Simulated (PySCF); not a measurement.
# Timings for C8H12: KT3, PBE0 and more

C8H12 (SMILES CCC1C=CC2CC12) has 20 atoms, and is taken here as neutral and with spin multiplicity 1. An NMR calculation at the PBE0/pcSseg-1 level (196 basis functions) took 18 s in PySCF, on 1 thread of an AMD EPYC 9B45 (Zen 5).

Neighbour distances: C–C 1.33 to 1.53 Å, C–H 1.08 to 1.10 Å. NMR calculations, computed with PySCF 2.14.0 (with in-house routines). Settings: density fitting. Each one ran with 1 thread of an AMD EPYC 9B45 (Zen 5).

| Method | Basis | Mean C shielding (ppm) | Mean H shielding (ppm) | HOMO–LUMO gap (eV) | Wall time | Notes |
| --- | --- | --- | --- | --- | --- | --- |
| KT3 | pcSseg-1 (196 functions) | 130.5 | 29.69 | 5.07 | 15 s | continuum solvent, methanol |
| PBE0 | pcSseg-1 (196 functions) | 129.5 | 29.72 | 7.13 | 18 s | also field gradients |
| ωB97X-D | pcseg-1 (172 functions) | 139.0 | 29.98 | 10.77 | 17 s | also fields on a grid |

No ratio to KT3/pcSseg-1 is drawn for PBE0/pcSseg-1 or ωB97X-D/pcseg-1, since the runs differ in settings.

Times are wall-clock times, each measured once on a shared host, where other jobs can slow it. The results hold for the settings shown, and need not be converged.
